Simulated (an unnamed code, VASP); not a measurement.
# C24H2O2 at 2 levels of theory: results, times and hardware

The system is a slab of composition C24H2O2. A run at the HSE06 level (28 atoms, 4×4×1 k mesh) took 18 s in the unnamed code, on one NVIDIA GB300 GPU and 8 threads of an Arm Neoverse V2.

Cell: 28 atoms, edges of 2.513, 2.513 and 38.583 Å, angles of 90°, 90° and 120°. Single point with forces, populations and analysis of states, computed with the unnamed code. Settings: plane waves to 420 eV with PAW; a 4×4×1 k mesh; no spin polarisation. HSE06 took 18 s on one NVIDIA GB300 GPU and 8 threads of an Arm Neoverse V2. Result: gap 4.77 eV, largest force 0.893 eV/Å.

The forces show that the atoms are well away from equilibrium.

The cell is the same as above. Single point with forces and stress, run with VASP 6.6.1. Settings: plane waves to 520 eV with PAW (C, H, O); a 6×6×1 k mesh; no spin polarisation; PBEsol with 1 MPI rank on an Intel Xeon. Result: gap 3.54 eV, largest force 0.154 eV/Å.

The HSE06 run was launched with `dft run in.yaml --threads 8 --pin off --max-ram 118750MiB --runs-dir r --events-out ev --progress --plain --backend cuda --devices 0,`.

Times are wall-clock times, each measured once on a shared host, where other jobs can slow it. Other jobs may have used the GPU too. The unnamed code was a development build of December 2026, and later builds may differ in speed. Gaps lie between the cell's highest filled and lowest empty level on the k mesh. The 4×4×1 mesh is coarse, and a denser one would cost more. The results hold for the settings shown, and need not be converged.
